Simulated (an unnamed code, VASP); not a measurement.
# Timings for PdS2: PBEsol and r²SCAN

The system is a crystal of composition PdS2. A run at the r²SCAN level (6 atoms, 7×7×4 k mesh) needed 5.1 min in VASP, with 1 MPI rank on an AMD EPYC (Zen 5).

Starting cell: 6 atoms, space group P4/nmm, edges of 3.686, 3.686 and 7.520 Å, angles of 90°, 17.03 Å³ per atom. Relaxation of the atoms, computed with the unnamed code. Further output: DOS, Bader charges, populations and fields on a grid. Settings: plane waves to 420 eV with fully relativistic PAW; a 5×5×3 k mesh; noncollinear spin; started from an earlier run; PBEsol+SOC. Result: no gap.

The cell is the same as at the start above. Single point with forces and stress, computed with VASP 6.6.1. Settings: plane waves to 550 eV with PAW (Pd, S); a 7×7×4 k mesh; no spin polarisation. r²SCAN took 5.1 min with 1 MPI rank on an AMD EPYC (Zen 5). Result: no gap, pressure −5.2 GPa, largest force 1.537 eV/Å.

The forces show that the atoms are well away from equilibrium. The time of r²SCAN includes a first step with PBE, which took 83 s.

Each step of the r²SCAN run was launched with `mpirun -np 1 vasp_std > vasp.out`.

Each time is the wall time of a single run on a host shared with other jobs, which makes it rough. Some runs may not have reached the lowest state. The results hold for the settings shown, and need not be converged.
